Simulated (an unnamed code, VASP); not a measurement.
# GaAs at 2 levels of theory: results, times and hardware

The system is a wire of composition GaAs. A relaxation of the atoms and part of the cell at the r²SCAN level (2 atoms, 1×1×15 k mesh) needed 9.4 min in the unnamed code, on 2 threads of an Intel Xeon at 2.5 GHz (Skylake/Cascade Lake).

Starting cell: 2 atoms, edges of 9.000, 9.300 and 4.417 Å, angles of 90°. Relaxation of the atoms and part of the cell, run with the unnamed code. Further output: populations and fields on a grid. Settings: plane waves to 500 eV with PAW; a 1×1×15 k mesh; spin-polarised. r²SCAN took 9.4 min on 2 threads of an Intel Xeon at 2.5 GHz (Skylake/Cascade Lake). Result: no gap, net moment 0.67 μB.

Another structure of this composition: 2 atoms, edges of 9.000, 9.300 and 4.478 Å, angles of 90°. Single point with forces, stress and populations, computed with VASP 6.6.1. Settings: plane waves to 520 eV with PAW (As, Ga_d); a 1×1×15 k mesh; spin-polarised; PBE. Result: no gap, net moment 0.64 μB.

A busy host probably lengthened the run of PBE.

The r²SCAN run was launched with `dft run input.yaml --threads 2 --pin off --max-ram 5120MiB --backend cpu --events-out ev --progress --plain --runs-dir out`.

Each time is the wall time of a single run on a host shared with other jobs, which makes it rough. The unnamed code was a development build of December 2026, and later builds may differ in speed. With spin, its times can include a search for a lower state. The 1×1×15 mesh is coarse, and a denser one would cost more. Some runs may not have reached the lowest state. The results hold for the settings shown, and need not be converged.
